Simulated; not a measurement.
# GaGeSiH4: results and run times by method

GaGeSiH4 has 7 atoms, and is taken here as neutral and with spin multiplicity 2. A run at the r²SCAN-D4/def2-SVP level (102 basis functions) needed 3.3 s, on 2 threads of an Arm Neoverse V2. Every run below took under ten seconds.

Neighbour distances: Ga–Ge 2.63 Å, Ge–Si 2.39 Å, Ge–H 1.78 Å, Si–H 1.48 to 1.49 Å. No bond of normal length joins GaGeSiH3 and H, which come within 1.95 Å. Single points, computed with an electronic-structure code. Settings: unrestricted. Hardware for each run: 2 threads of an Arm Neoverse V2.
- r²SCAN-D4 (def2-SVP, 102 functions; no search from other starts): 3.3 s; energy −4293.03467 hartree
- HF (STO-3G, 49 functions): 8.7 s; energy −4240.47548 hartree

No cost ratio is given, since the runs differ in settings. ⟨S²⟩ of the unrestricted determinant reaches 1.78, against 0.75 for a pure spin state.

The r²SCAN-D4/def2-SVP run was launched with `dft run input.yaml --threads 2 --pin off --max-ram 4350MiB --events-out events.jsonl --progress --plain --runs-dir runs`.

Times are wall-clock times, each measured once on a host shared with other jobs, which makes it rough. The times of the program are those of a development build of December 2026. Unless noted, its times include a search for a lower state from other starts. The results hold for the settings shown, and need not be converged.
